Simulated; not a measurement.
C2H3Zn: results and run times by method

C2H3Zn has 6 atoms, and is taken here with a charge of +1 and with spin multiplicity 1. A run at the CCSD(T)/def2-TZVPP level (168 basis functions) needed 24 s, on 2 threads of an Arm Neoverse V2.

Neighbour distances: Zn–C 1.82 Å, C–C 1.21 Å, Zn–H 1.87 Å, C–H 1.07 Å. Single points, computed with an electronic-structure code. Settings: def2-TZVPP (168 functions). Each one ran with 2 threads of an Arm Neoverse V2.

Method     Energy (hartree)  Correlation energy (hartree)  HOMO–LUMO gap (eV)  Wall time  Notes
PBE-D4     −1856.65732       –                             –                   1.4 s
r²SCAN-D4  −1856.96436       –                             –                   3.1 s
B3LYP-D4   −1857.08969       –                             –                   1.9 s
PBE0-D4    −1856.68008       –                             5.34                1.8 s
ωB97M-V    −1856.89556       –                             –                   6.5 s
CCSD(T)    −1855.73950       −0.80497                      –                   24 s       11 frozen orbitals

With matching settings and hardware, r²SCAN-D4 took about 2.2 times as long as PBE-D4, ωB97M-V about 4.7 times and CCSD(T) about 17 times.

The CCSD(T) run was launched with:
    dft run in.yaml --threads 2 --pin off --events-out ev --progress --plain --max-ram 4352MiB

Each time is the wall time of a single run on a host shared with other jobs, which makes it rough. The program was a development build of December 2026, and later builds may differ in speed. Unless noted, its times include a search for a lower state from other starts. The results hold for the settings shown, and need not be converged.
